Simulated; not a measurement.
# Timings for LiSi2H3F: PBE, CCSD(T) and more

LiSi2H3F has 7 atoms, and is taken here with a charge of −1 and with spin multiplicity 1. A run at the CCSD(T)/def2-TZVPPD level (209 basis functions) needed 90 s, on 2 threads of an Arm Neoverse V1. Every run below took under five minutes.

Neighbour distances: Si–Si 2.19 Å, Li–Si 2.80 Å, Li–F 1.63 Å, Si–H 1.50 to 1.53 Å. Single points, computed with an electronic-structure code. Settings: def2-TZVPPD (209 functions). Each one ran with 2 threads of an Arm Neoverse V1.

| Method | Energy (hartree) | Correlation energy (hartree) | HOMO–LUMO gap (eV) | Wall time | Notes |
| --- | --- | --- | --- | --- | --- |
| PBE-D4 | −687.89341 | – | – | 3.7 s |  |
| r²SCAN-D4 | −688.19946 | – | – | 6.0 s |  |
| B3LYP-D4 | −688.36809 | – | – | 4.2 s |  |
| PBE0-D4 | −687.94416 | – | 4.04 | 4.4 s |  |
| ωB97M-V | −688.21576 | – | – | 17 s |  |
| CCSD(T) | −687.24240 | −0.63482 | – | 90 s | 11 frozen orbitals |

With matching settings and hardware, r²SCAN-D4 took about 1.6 times as long as PBE-D4, ωB97M-V about 4.6 times and CCSD(T) about 24 times.

The CCSD(T) run was launched with `dft run in.yaml --threads 2 --pin off --events-out ev --progress --plain --max-ram 4352MiB`.

Times are wall-clock times, each measured once on a shared host, where other jobs can slow it. The program was a development build of December 2026, and later builds may differ in speed. Unless noted, its times include a search for a lower state from other starts. Results belong to these settings; their convergence is not shown here.
